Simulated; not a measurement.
# GaBH4O: results and run times by method

GaBH4O (SMILES O[BH][GaH2]) has 7 atoms, and is taken here as neutral and with spin multiplicity 3, which need not be its ground state. A run at the B2GP-PLYP/def2-SVPD level (113 basis functions) took 83 s, on 2 threads of an Intel Xeon at 2.5 GHz. Every run below took under five minutes.

Neighbour distances include: Ga–B 2.10 Å, B–O 1.35 Å, Ga–H 1.58 Å, O–H 0.96 Å. Single points with forces, run with an electronic-structure code. Each one ran with 2 threads of an Intel Xeon at 2.5 GHz.
- r²SCANh (aug-pcseg-2, 243 functions; restricted open-shell): 3.2 min; energy −2027.19547 hartree, dipole 4.55 D
- B2GP-PLYP (def2-SVPD, 113 functions; 11 frozen orbitals; unrestricted): 83 s; energy −2026.24524 hartree

No ratio is drawn from the two times, since the runs differ in settings.

The B2GP-PLYP/def2-SVPD run was launched with `dft run in.yaml --threads 2 --pin off --events-out ev --progress --plain --max-ram 4352MiB`.

Each time is the wall time of a single run on a host shared with other jobs, which makes it rough. The times of the program are those of a development build of December 2026. Unless noted, its times include a search for a lower state from other starts. The results hold for the settings shown, and need not be converged.
